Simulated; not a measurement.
# MgHf7O16 at 3 levels of theory: results, times and hardware

The system is a supercell of composition MgHf7O16 with a charge of −2 per cell. A run at the HSE06 level (24 atoms, 1×1×1 shifted k mesh) finished in 13 s, on one NVIDIA H100 GPU and 2 threads of an AMD EPYC 7R13 (Zen 3), building on an earlier run. Every run below took under a minute.

Cell: 24 atoms, edges of 7.192, 7.352 and 7.330 Å, angles of 58.7°, 60.8° and 60.5°, 11.41 Å³ per atom. Single points with forces, run with an electronic-structure code. Settings: a 1×1×1 shifted k mesh; no spin polarisation. Hardware for each run: one NVIDIA H100 GPU and 2 threads of an AMD EPYC 7R13 (Zen 3).

| Method | Basis | Gap (eV) | Largest force (eV/Å) | Wall time | Notes |
| --- | --- | --- | --- | --- | --- |
| PBE | PAW (an earlier set), 550 eV | 4.48 | 0.017 | 3.3 s |  |
| r²SCAN | PAW (an earlier set), 500 eV | 4.98 | 0.174 | 5.9 s |  |
| HSE06 | PAW (an earlier set), 420 eV | 6.17 | 0.238 | 13 s | started from an earlier run; also populations and analysis of states |

No ratio to PBE is drawn for r²SCAN or HSE06, since the runs differ in settings.

Each time is the wall time of a single run on a shared host, where other jobs can slow it. Other jobs may have used the GPU too. The program was a development build of December 2026, and later builds may differ in speed. Gaps lie between the cell's highest filled and lowest empty level on the k mesh. The 1×1×1 mesh is coarse, and a denser one would cost more. Results belong to these settings; their convergence is not shown here.
